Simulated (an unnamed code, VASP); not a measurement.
# Hf5F2: results and run times by method

The system is a crystal of composition Hf5F2. A run at the r²SCAN level (7 atoms, 8×8×8 k mesh) took 48 s in the unnamed code, on 1 thread of an Intel Xeon 6975P-C (Granite Rapids).

Starting cell: 7 atoms, space group I4/m, edges of 5.592 Å, angles of 105.4°, 105.4° and 118°, 18.91 Å³ per atom. Relaxation of cell and atoms, computed with VASP 6.6.1. Settings: plane waves to 600 eV with PAW (F, Hf_pv); a 4×4×4 k mesh; no spin polarisation; PBE. Result: relaxed volume 18.70 Å³/atom, no gap.

Another cell: 7 atoms, space group I4/m, edges of 5.891 Å, angles of 98.1°, 98.1° and 135.8°, 18.87 Å³ per atom. Single point with forces and stress, computed with the unnamed code. Settings: plane waves to 500 eV with PAW; an 8×8×8 k mesh; no spin polarisation. r²SCAN took 48 s on 1 thread of an Intel Xeon 6975P-C (Granite Rapids). Result: no gap, pressure −2.0 GPa, largest force 0.457 eV/Å.

The r²SCAN run was launched with `dft run input.yaml --threads 1 --pin off --max-ram 2560MiB --backend cpu --events-out ev --progress --plain --runs-dir out`.

Times are wall-clock times, each measured once on a host shared with other jobs, which makes it rough. The times of the unnamed code are those of a development build of December 2026. The results hold for the settings shown, and need not be converged.
